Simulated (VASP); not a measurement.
# Li2BBiO5 at 2 levels of theory: results, times and hardware

The system is a crystal of composition Li2BBiO5. A run at the r²SCAN level (18 atoms, 5×5×7 k mesh) needed 30 min in VASP, with 1 MPI rank on an AMD EPYC 7R13 (Zen 3).

Cell: 18 atoms, space group P4/nmm, edges of 6.298, 6.298 and 4.747 Å, angles of 90°, 10.46 Å³ per atom. Single points with forces, stress and field gradients, run with VASP 6.6.1. Settings: no spin polarisation. Each one ran with 1 MPI rank on an AMD EPYC 7R13 (Zen 3).
- PBE (plane waves to 650 eV with PAW (B, Bi_d, Li_sv, O); 4×4×5 mesh): 8.6 min; gap 0.03 eV, pressure −1.4 GPa, largest force 0.213 eV/Å
- r²SCAN (plane waves to 720 eV with PAW (B, Bi_d, Li_sv, O); 5×5×7 mesh): 30 min; gap 0.32 eV, pressure −6.2 GPa, largest force 0.500 eV/Å

No cost ratio is given, since the runs differ in settings. The time of r²SCAN includes a first step with PBE, which took 6.3 min. A busy host probably lengthened the run of PBE.

Each step of the r²SCAN run was launched with `mpirun -np 1 vasp_std > vasp.out`.

Each time is the wall time of a single run on a host shared with other jobs, which makes it rough. Gaps are read on the k mesh, which can miss the band edges. The results hold for the settings shown, and need not be converged.
